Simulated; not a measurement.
# CH4FLiSi at 2 levels of theory: results, times and hardware

CH4FLiSi has 8 atoms, and is taken here as neutral and with spin multiplicity 1. A run at the r²SCAN-D4/def2-SVP level (75 basis functions) finished in 3.9 s, on 1 thread of an Intel Xeon at 2.5 GHz (Skylake/Cascade Lake).

Neighbour distances include: Si–C 1.76 Å, Li–F 1.54 Å, Li–C 2.18 Å, Si–H 1.46 Å. Single points, computed with an electronic-structure code. Each one ran with 1 thread of an Intel Xeon at 2.5 GHz (Skylake/Cascade Lake).

| Method | Basis | Energy (hartree) | Wall time | Notes |
| --- | --- | --- | --- | --- |
| r²SCAN-D4 | def2-SVP (75 functions) | −437.05738 | 3.9 s | no search from other starts |
| HF | STO-3G (28 functions) | −430.65817 | 0.85 s |  |

No ratio is drawn from the two times, since the runs differ in settings.

The r²SCAN-D4/def2-SVP run was launched with `dft run input.yaml --threads 1 --pin off --max-ram 2610MiB --events-out events.jsonl --progress --plain --runs-dir runs`.

Each time is the wall time of a single run on a host shared with other jobs, which makes it rough. The program was a development build of December 2026, and later builds may differ in speed. Unless noted, its times include a search for a lower state from other starts. Results belong to these settings; their convergence is not shown here.
